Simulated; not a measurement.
# Timings for CH3AlS2: PBE, CCSD(T) and more

CH3AlS2 has 7 atoms, and is taken here as neutral and with spin multiplicity 1. A run at the CCSD(T)/def2-TZVPP level (199 basis functions) needed 16 s, on 2 threads of an AMD EPYC 9R45 (Zen 5). Every run below took under a minute.

Neighbour distances include: S–S 2.12 Å, Al–S 2.21 to 2.38 Å, C–S 1.85 Å, Al–C 1.95 Å. Single points, computed with an electronic-structure code. Settings: def2-TZVPP (199 functions). Each one ran with 2 threads of an AMD EPYC 9R45 (Zen 5).
- PBE-D4: 0.95 s; energy −1078.27445 hartree
- r²SCAN-D4: 1.6 s; energy −1078.69382 hartree
- B3LYP-D4: 1.3 s; energy −1078.86199 hartree
- PBE0-D4: 1.4 s; energy −1078.36351 hartree, HOMO–LUMO gap 4.95 eV
- ωB97M-V: 3.6 s; energy −1078.71810 hartree
- CCSD(T) (16 frozen orbitals): 16 s; energy −1077.32202 hartree, correlation energy −0.66655 hartree

With matching settings and hardware, ωB97M-V took about 2.2 times as long as r²SCAN-D4, and CCSD(T) about 9.4 times.

The CCSD(T) run was launched with `dft run in.yaml --threads 2 --pin off --events-out ev --progress --plain --max-ram 4352MiB`.

Times are wall-clock times, each measured once on a shared host, where other jobs can slow it. The times of the program are those of a development build of December 2026. Unless noted, its times include a search for a lower state from other starts. The results hold for the settings shown, and need not be converged.
